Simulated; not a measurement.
# Timings for C2H3BrFGa: PBE and CAM-B3LYP

C2H3BrFGa has 8 atoms, and is taken here with a charge of −1 and with spin multiplicity 2. A run at the CAM-B3LYP-D3(BJ)/def2-SVP level (121 basis functions) finished in 6.0 s, on 4 threads of an Arm Neoverse V1. Every run below took under a minute.

Neighbour distances include: Ga–Br 2.27 Å, Ga–F 1.75 Å, Ga–C 1.93 Å, C–C 1.33 Å. Single points with forces, computed with an electronic-structure code. Settings: unrestricted. Each run used 4 threads of an Arm Neoverse V1.
- PBE-D3(BJ) (aug-cc-pVDZ, 168 functions): 24 s; energy −4676.05028 hartree
- CAM-B3LYP-D3(BJ) (def2-SVP, 121 functions): 6.0 s; energy −4676.40398 hartree

No ratio is drawn from the two times, since the runs differ in settings.

The CAM-B3LYP-D3(BJ)/def2-SVP run was launched with `dft run in.yaml --threads 4 --pin off --events-out ev --progress --plain --max-ram 10444MiB`.

Times are wall-clock times, each measured once on a shared host, where other jobs can slow it. The program was a development build of December 2026, and later builds may differ in speed. Unless noted, its times include a search for a lower state from other starts. The results hold for the settings shown, and need not be converged.
